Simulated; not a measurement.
# C2H6AlBO: results and run times by method

C2H6AlBO (SMILES O=CC[BH][AlH2]) has 11 atoms, and is taken here as neutral and with spin multiplicity 1. A run at the CCSD(T)/def2-TZVPP level (250 basis functions) needed 1.7 min, on 4 threads of an Arm Neoverse V2. Every run below took under five minutes.

Neighbour distances include: Al–B 2.13 Å, C–O 1.20 Å, C–C 1.49 Å, B–C 1.56 Å. Single points, computed with an electronic-structure code. Each one ran with 4 threads of an Arm Neoverse V2.

| Method | Basis | Energy (hartree) | Correlation energy (hartree) | HOMO–LUMO gap (eV) | Dipole (D) | Wall time | Notes |
| --- | --- | --- | --- | --- | --- | --- | --- |
| LDA | def2-TZVPP (250 functions) | −419.70041 | – | 2.88 | – | 1.1 s |  |
| BLYP-D4 | def2-TZVPP (250 functions) | −422.29250 | – | 3.10 | – | 1.9 s |  |
| B97M-V | def2-TZVPP (250 functions) | −422.27469 | – | 3.63 | – | 7.5 s |  |
| r²SCAN-D4 | def2-TZVPP (250 functions) | −422.20352 | – | 3.56 | 2.59 | 3.6 s | also forces |
| BHLYP-D4 | def2-TZVPP (250 functions) | −422.24718 | – | 7.59 | – | 2.5 s |  |
| HSE06-D4 | def2-TZVPP (250 functions) | −421.99326 | – | 4.58 | – | 2.5 s |  |
| PBE0-D4 | def2-TZVPP (250 functions) | −422.00996 | – | 5.36 | – | 2.4 s |  |
| PBE-QIDH | def2-TZVPP (250 functions) | −421.88441 | – | – | – | 4.6 s | 9 frozen orbitals |
| MP2 | def2-QZVPP (478 functions) | −421.51161 | −0.78149 | – | – | 18 s | 9 frozen orbitals |
| RPA@PBE | def2-TZVPP (250 functions) | −421.90356 | −1.25036 | – | – | 5.5 s | 9 frozen orbitals |
| CCSD(T) | def2-TZVPP (250 functions) | −421.52273 | −0.80794 | – | – | 1.7 min | 9 frozen orbitals |

With matching settings and hardware, PBE-QIDH/def2-TZVPP took about 4.0 times as long as LDA/def2-TZVPP, RPA@PBE/def2-TZVPP about 4.8 times and CCSD(T)/def2-TZVPP about 87 times. No ratio to LDA/def2-TZVPP is drawn for r²SCAN-D4/def2-TZVPP or MP2/def2-QZVPP, since the runs differ in settings.

The CCSD(T)/def2-TZVPP run was launched with `dft run in.yaml --threads 4 --pin off --events-out ev --progress --plain --max-ram 10444MiB`.

Times are wall-clock times, each measured once on a shared host, where other jobs can slow it. The program was a development build of December 2026, and later builds may differ in speed. Unless noted, its times include a search for a lower state from other starts. The results hold for the settings shown, and need not be converged.
